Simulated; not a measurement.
# Timings for C2H7BOSi: BLYP, CCSD(T) and more

C2H7BOSi has 12 atoms, and is taken here as neutral and with spin multiplicity 1. A run at the CCSD(T)/def2-TZVPP level (264 basis functions) finished in 88 s, on 4 threads of an Intel Xeon Platinum 8488C (Sapphire Rapids). Every run below took under five minutes.

Neighbour distances include: Si–O 1.70 Å, Si–C 1.85 Å, B–Si 2.22 Å, B–O 1.38 Å. Single points, run with an electronic-structure code. Each run used 4 threads of an Intel Xeon Platinum 8488C (Sapphire Rapids).

| Method | Basis | Energy (hartree) | Correlation energy (hartree) | HOMO–LUMO gap (eV) | Dipole (D) | Wall time | Notes |
| --- | --- | --- | --- | --- | --- | --- | --- |
| BLYP-D4 | def2-TZVPP (264 functions) | −470.09891 | – | 5.74 | – | 1.6 s |  |
| revPBE-D4 | def2-TZVPP (264 functions) | −470.06480 | – | 5.75 | – | 1.6 s |  |
| B97M-V | def2-TZVPP (264 functions) | −470.08196 | – | 6.42 | – | 5.5 s |  |
| r²SCAN-D4 | def2-TZVPP (264 functions) | −470.03256 | – | 6.34 | 1.38 | 3.0 s | also forces |
| HSE06-D4 | def2-TZVPP (264 functions) | −469.81216 | – | 7.19 | – | 2.4 s |  |
| PBE0-D4 | def2-TZVPP (264 functions) | −469.82960 | – | 7.97 | – | 2.3 s |  |
| r²SCANh-D4 | def2-TZVPP (264 functions) | −470.02402 | – | 7.18 | – | 3.2 s |  |
| B2PLYP | def2-TZVPP (264 functions) | −469.88883 | – | – | – | 3.9 s | 9 frozen orbitals |
| MP2 | def2-QZVPP (508 functions) | −469.33592 | −0.85155 | – | – | 19 s | 9 frozen orbitals |
| RPA@PBE | def2-TZVPP (264 functions) | −469.74492 | −1.33482 | – | – | 4.6 s | 9 frozen orbitals |
| CCSD(T) | def2-TZVPP (264 functions) | −469.33945 | −0.87281 | – | – | 88 s | 9 frozen orbitals |

At the same numerical settings on the same kind of machine, B2PLYP/def2-TZVPP took about 2.4 times as long as BLYP-D4/def2-TZVPP, RPA@PBE/def2-TZVPP about 2.8 times and CCSD(T)/def2-TZVPP about 53 times. No ratio to BLYP-D4/def2-TZVPP is drawn for r²SCAN-D4/def2-TZVPP or MP2/def2-QZVPP, since the runs differ in settings.

The CCSD(T)/def2-TZVPP run was launched with `dft run in.yaml --threads 4 --pin off --events-out ev --progress --plain --max-ram 10444MiB`.

Times are wall-clock times, each measured once on a shared host, where other jobs can slow it. The times of the program are those of a development build of December 2026. Unless noted, its times include a search for a lower state from other starts. The results hold for the settings shown, and need not be converged.
